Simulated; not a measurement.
# C2H6BrGa: results and run times by method

C2H6BrGa has 10 atoms, and is taken here as neutral and with spin multiplicity 3, which need not be its ground state. A run at the PBE0-D4/def2-TZVP level (194 basis functions) finished in 6.0 s, on 4 threads of an Arm Neoverse V2.

Neighbour distances: Ga–Br 2.32 Å, Ga–C 1.96 Å, C–H 1.10 Å. Single points, run with an electronic-structure code. Settings: def2-TZVP (194 functions); unrestricted; no search from other starts. Each one ran with 4 threads of an Arm Neoverse V2.
- PBE-D4 (started from an earlier run): 3.0 s; energy −4577.97305 hartree
- r²SCAN-D4 (started from an earlier run): 8.0 s; energy −4578.68570 hartree
- PBE0-D4: 6.0 s; energy −4578.10527 hartree

No ratio to PBE-D4 is drawn for r²SCAN-D4 or PBE0-D4, because of different settings or a start from an earlier run.

The PBE0-D4 run was launched with `dft run in.yaml --threads 4 --pin off --events-out ev --progress --plain --max-ram 3916MiB`.

Each time is the wall time of a single run on a host shared with other jobs, which makes it rough. The program was a development build of December 2026, and later builds may differ in speed. Results belong to these settings; their convergence is not shown here.
